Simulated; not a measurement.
# GaSi2H6O2F at 4 levels of theory: results, times and hardware

GaSi2H6O2F (SMILES F[SiH](O[SiH3])[O][GaH2]) has 12 atoms, and is taken here as neutral and with spin multiplicity 1. A run at the CCSD(T)/def2-SVP level (140 basis functions) needed 13 s, on 2 threads of an Intel Xeon 6975P-C (Granite Rapids). Every run below took under a minute.

Neighbour distances include: Ga–O 1.82 Å, Si–F 1.62 Å, Si–O 1.62 to 1.67 Å, Ga–H 1.56 Å. Single points, run with an electronic-structure code. Each one ran with 2 threads of an Intel Xeon 6975P-C (Granite Rapids).

| Method | Basis | Energy (hartree) | Correlation energy (hartree) | HOMO–LUMO gap (eV) | Dipole (D) | Wall time | Notes |
| --- | --- | --- | --- | --- | --- | --- | --- |
| PBE0 | def2-SVPD (203 functions) | −2756.58556 | – | 7.25 | 2.65 | 6.6 s | also forces |
| MP2 | def2-TZVPP (309 functions) | −2755.35586 | −1.19311 | – | – | 9.0 s | 22 frozen orbitals |
| CCSD(T) | def2-SVP (140 functions) | −2754.38483 | −1.01714 | – | – | 13 s | 22 frozen orbitals |

No ratio to PBE0/def2-SVPD is drawn for MP2/def2-TZVPP or CCSD(T)/def2-SVP, since the runs differ in settings.

Another geometry was used too. Neighbour distances include: Ga–O 1.76 Å, Si–F 1.60 Å, Si–O 1.60 to 1.62 Å, Ga–H 1.55 Å. Single point, computed with an electronic-structure code. Settings: def2-SVP (140 functions); no search from other starts. r²SCAN-D4 took 1.5 s on 2 threads of an Intel Xeon 6975P-C (Granite Rapids). Result: energy −2757.14039 hartree, HOMO–LUMO gap 5.45 eV.

The CCSD(T)/def2-SVP run was launched with `dft run input.yaml --threads 2 --pin off --max-ram 6090MiB --events-out events.jsonl --progress --plain --runs-dir runs`.

Each time is the wall time of a single run on a host shared with other jobs, which makes it rough. The program was a development build of December 2026, and later builds may differ in speed. Unless noted, its times include a search for a lower state from other starts. The results hold for the settings shown, and need not be converged.
